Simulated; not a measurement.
What r²SCAN and HSE06 cost for CoSi64

The system is a supercell of composition CoSi64 with a charge of +1 per cell. A run at the HSE06 level (65 atoms, 1×1×1 shifted k mesh) took 12 min, on 7 threads of an Arm Neoverse V2.

Cell: 65 atoms, edges of 10.866 Å, angles of 90°, 19.74 Å³ per atom. Single points with forces, populations and analysis of states, computed with an electronic-structure code. Settings: a 1×1×1 shifted k mesh; spin-polarised; symmetry off. Each one ran with 7 threads of an Arm Neoverse V2.

Method  Basis        Gap (eV)  Largest force (eV/Å)  Net moment (μB)  Wall time
r²SCAN  PAW, 500 eV  1.03      0.214                 2.00             98 s
HSE06   PAW, 420 eV  –         0.350                 –                12 min

No ratio is drawn from the two times, since the runs differ in settings. At one k point in this cell, the results of HSE06 may be off.

Each time is the wall time of a single run on a shared host, where other jobs can slow it. The times of the program are those of a development build of December 2026. With spin, its times can include a search for a lower state. Gaps lie between the cell's highest filled and lowest empty level on the k mesh. The results hold for the settings shown, and need not be converged.
